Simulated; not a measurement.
# SrAl2 at 3 levels of theory: results, times and hardware

The system is a crystal of composition SrAl2. A run at the r²SCAN level (6 atoms, 8×8×6 k mesh) finished in 1.9 min, on 1 thread of an Intel Xeon 6975P-C (Granite Rapids). Every run below took under five minutes.

Cell: 6 atoms, space group P4/nmm, edges of 4.499, 4.499 and 7.827 Å, angles of 90°, 26.41 Å³ per atom. Single points with forces, stress, bands on a path, DOS, Bader charges, populations and fields on a grid, run with an electronic-structure code. Settings: an 8×8×6 k mesh; no spin polarisation. Each run used 1 thread of an Intel Xeon 6975P-C (Granite Rapids).
- PBE (plane waves to 420 eV with PAW): 81 s; no gap, pressure 0.0 GPa, largest force 0.001 eV/Å
- PBEsol (plane waves to 420 eV with PAW): 95 s; no gap, pressure −1.3 GPa, largest force 0.068 eV/Å
- r²SCAN (plane waves to 500 eV with PAW): 1.9 min; no gap, pressure −0.3 GPa, largest force 0.080 eV/Å

No ratio to PBE is drawn for r²SCAN, since the runs differ in settings.

The r²SCAN run was launched with `dft run input.yaml --threads 1 --pin off --max-ram 2560MiB --backend cpu --events-out ev --progress --plain --runs-dir out`.

Times are wall-clock times, each measured once on a shared host, where other jobs can slow it. The times of the program are those of a development build of December 2026. Results belong to these settings; their convergence is not shown here.
